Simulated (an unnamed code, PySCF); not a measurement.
# What PBE and CCSD(T) cost for CH7ClGeSi

CH7ClGeSi (SMILES [CH3][GeH]([SiH3])[Cl]) has 11 atoms, and is taken here as neutral and with spin multiplicity 1. A run at the CCSD(T)/def2-TZVPP level (261 basis functions) finished in 4.0 min in the unnamed code, on 4 threads of an Arm Neoverse V1.

Neighbour distances include: Ge–Cl 2.18 Å, Ge–Si 2.38 Å, Ge–C 1.95 Å, Ge–H 1.54 Å. Single points, run with the unnamed code. Each one ran with 4 threads of an Arm Neoverse V1.

| Method | Basis | Energy (hartree) | Correlation energy (hartree) | HOMO–LUMO gap (eV) | Dipole (D) | Wall time | Notes |
| --- | --- | --- | --- | --- | --- | --- | --- |
| BLYP-D4 | def2-TZVPP (261 functions) | −2869.13287 | – | 5.47 | – | 2.7 s |  |
| revPBE-D4 | def2-TZVPP (261 functions) | −2868.80647 | – | 5.55 | – | 2.7 s |  |
| B97M-V | def2-TZVPP (261 functions) | −2868.52442 | – | 6.10 | – | 11 s |  |
| r²SCAN-D4 | def2-TZVPP (261 functions) | −2869.01191 | – | 6.02 | 2.42 | 6.5 s | also forces |
| HSE06-D4 | def2-TZVPP (261 functions) | −2868.50475 | – | 6.77 | – | 6.0 s |  |
| LC-ωPBE | def2-TZVPP (261 functions) | −2868.59281 | – | 12.32 | – | 3.4 s |  |
| PBE0-D4 | def2-TZVPP (261 functions) | −2868.52216 | – | 7.54 | – | 4.7 s |  |
| PBE-QIDH | def2-TZVPP (261 functions) | −2868.01547 | – | – | – | 7.5 s | 20 frozen orbitals |
| MP2 | def2-QZVPP (496 functions) | −2866.96119 | −1.05849 | – | – | 35 s | 20 frozen orbitals |
| RPA@PBE | def2-TZVPP (261 functions) | −2867.06237 | −1.29139 | – | – | 6.5 s | 20 frozen orbitals |
| CCSD(T) | def2-TZVPP (261 functions) | −2866.67920 | −0.84194 | – | – | 4.0 min | 20 frozen orbitals |

With matching settings and hardware, PBE-QIDH/def2-TZVPP took about 2.8 times as long as BLYP-D4/def2-TZVPP, RPA@PBE/def2-TZVPP about 2.4 times and CCSD(T)/def2-TZVPP about 91 times. No ratio to BLYP-D4/def2-TZVPP is drawn for r²SCAN-D4/def2-TZVPP or MP2/def2-QZVPP, since the runs differ in settings.

The geometry is the same as above. Single points, computed with PySCF 2.14.0.

| Method | Basis | Energy (hartree) | Correlation energy (hartree) | HOMO–LUMO gap (eV) | Dipole (D) | Notes |
| --- | --- | --- | --- | --- | --- | --- |
| PBE | STO-3G (48 functions) | −2835.48334 | – | 5.58 | 2.96 | also forces |
| HF | def2-SVP (117 functions) | −2865.26525 | – | 13.83 | 2.56 | also forces |
| PBE0 | def2-SVP (117 functions) | −2867.94490 | – | 7.68 | 2.35 | also forces |
| MP2 | 6-311G* (141 functions) | −2866.36486 | −0.60017 | – | – | 20 frozen orbitals; Cartesian functions; also forces |
| CCSD(T) | 6-31G (76 functions) | −2865.76659 | −0.43629 | – | – | 20 frozen orbitals |

The CCSD(T)/def2-TZVPP run was launched with `dft run in.yaml --threads 4 --pin off --events-out ev --progress --plain --max-ram 10444MiB`.

Times are wall-clock times, each measured once on a shared host, where other jobs can slow it. The unnamed code was a development build of December 2026, and later builds may differ in speed. Unless noted, its times include a search for a lower state from other starts. Results belong to these settings; their convergence is not shown here.
